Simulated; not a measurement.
# CH5NSn at 6 levels of theory: results, times and hardware

CH5NSn has 8 atoms, and is taken here as neutral and with spin multiplicity 1. A run at the CCSD(T)/def2-TZVPP level (182 basis functions) took 85 s, on 2 threads of an Arm Neoverse V2. Every run below took under five minutes.

Neighbour distances include: Sn–N 2.10 Å, C–N 1.30 Å, Sn–H 1.70 to 1.71 Å, N–H 1.01 Å. Single points, run with an electronic-structure code. Settings: def2-TZVPP (182 functions); core potential. Each run used 2 threads of an Arm Neoverse V2.
- PBE-D4: 2.2 s; energy −309.96951 hartree
- r²SCAN-D4: 4.7 s; energy −310.11582 hartree
- B3LYP-D4: 2.7 s; energy −310.18305 hartree
- PBE0-D4: 2.8 s; energy −309.98436 hartree, HOMO–LUMO gap 4.72 eV
- ωB97M-V: 9.5 s; energy −309.99636 hartree
- CCSD(T) (6 frozen orbitals): 85 s; energy −309.25705 hartree, correlation energy −0.74318 hartree

With matching settings and hardware, r²SCAN-D4 took about 2.1 times as long as PBE-D4, ωB97M-V about 4.3 times and CCSD(T) about 38 times.

The CCSD(T) run was launched with `dft run in.yaml --threads 2 --pin off --events-out ev --progress --plain --max-ram 4352MiB`.

Times are wall-clock times, each measured once on a shared host, where other jobs can slow it. The program was a development build of December 2026, and later builds may differ in speed. Unless noted, its times include a search for a lower state from other starts. Results belong to these settings; their convergence is not shown here.
